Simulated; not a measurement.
Timings for Nb5N: PBE and r²SCAN

The system is a crystal of composition Nb5N. A run at the r²SCAN level (6 atoms, 14×14×14 k mesh) finished in 1.9 min, on 1 thread of an Arm Neoverse V1. Every run below took under five minutes.

Cell: 6 atoms, space group I4/mmm, edges of 9.408 Å, angles of 160.2°, 160.2° and 28.2°, 15.98 Å³ per atom. Single points with forces and stress, run with an electronic-structure code. Settings: a 14×14×14 k mesh; no spin polarisation. Each run used 1 thread of an Arm Neoverse V1.

Method  Basis        Gap (eV)  Pressure (GPa)  Largest force (eV/Å)  Wall time  Notes
PBE     PAW, 420 eV  none      0.0             0.005                 3.6 min    also bands on a path, DOS, Bader charges, populations and fields on a grid
r²SCAN  PAW, 500 eV  none      −1.3            0.089                 1.9 min

No cost ratio is given, since the runs differ in settings.

The r²SCAN run was launched with:
    dft run input.yaml --threads 1 --pin off --max-ram 2560MiB --backend cpu --events-out ev --progress --plain --runs-dir out

Times are wall-clock times, each measured once on a host shared with other jobs, which makes it rough. The program was a development build of December 2026, and later builds may differ in speed. The results hold for the settings shown, and need not be converged.
